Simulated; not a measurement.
How long does r²SCAN take for LuRh3?

The system is a crystal of composition LuRh3. A relaxation of cell and atoms at the r²SCAN level (4 atoms, 12×12×12 k mesh) needed 3.0 min, on 1 thread of an AMD EPYC 7R43 (Zen 3). Every run below took under five minutes.

Starting cell: 4 atoms, space group Pm-3m, edges of 4.007 Å, angles of 90°, 16.09 Å³ per atom. Relaxations of cell and atoms, computed with an electronic-structure code. Settings: a 12×12×12 k mesh; no spin polarisation.

Method  Basis        Relaxed volume (Å³/atom)  Gap (eV)  Wall time  Hardware
PBE     PAW, 420 eV  16.10                     none      74 s       1 thread, Arm Neoverse V1
r²SCAN  PAW, 500 eV  15.68                     none      3.0 min    1 thread, AMD EPYC 7R43 (Zen 3)

No cost ratio is given, since the runs differ in hardware and settings.

The r²SCAN run was launched with:
    dft run input.yaml --threads 1 --pin off --max-ram 2560MiB --backend cpu --events-out ev --progress --plain --runs-dir out

Each time is the wall time of a single run on a host shared with other jobs, which makes it rough. The program was a development build of December 2026, and later builds may differ in speed. The results hold for the settings shown, and need not be converged.
